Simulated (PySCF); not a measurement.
# Timings for C8H10N2Si: WP04 and PBE0

C8H10N2Si (SMILES C=C(C)C#Cc1nccn1[SiH3]) has 21 atoms, and is taken here as neutral and with spin multiplicity 1. An NMR calculation at the PBE0/pcSseg-1 level (244 basis functions) took 42 s in PySCF, on 1 thread of an Arm Neoverse V2. Every run below took under five minutes.

Neighbour distances include: Si–N 1.79 Å, C–N 1.32 to 1.38 Å, C–C 1.22 to 1.50 Å, Si–H 1.49 Å. NMR calculations, run with PySCF 2.14.0 (with in-house routines). Settings: density fitting. Each run used 1 thread of an Arm Neoverse V2.

| Method | Basis | Mean C shielding (ppm) | Mean H shielding (ppm) | HOMO–LUMO gap (eV) | Wall time | Notes |
| --- | --- | --- | --- | --- | --- | --- |
| PBE0 | pcSseg-1 (244 functions) | 73.4 | 26.50 | 4.82 | 42 s | continuum solvent, cyclohexane |
| WP04 | pcSseg-2 (543 functions) | 59.2 | 27.20 | 3.88 | 3.1 min |  |

No ratio is drawn from the two times, since the runs differ in settings.

Times are wall-clock times, each measured once on a shared host, where other jobs can slow it. The results hold for the settings shown, and need not be converged.
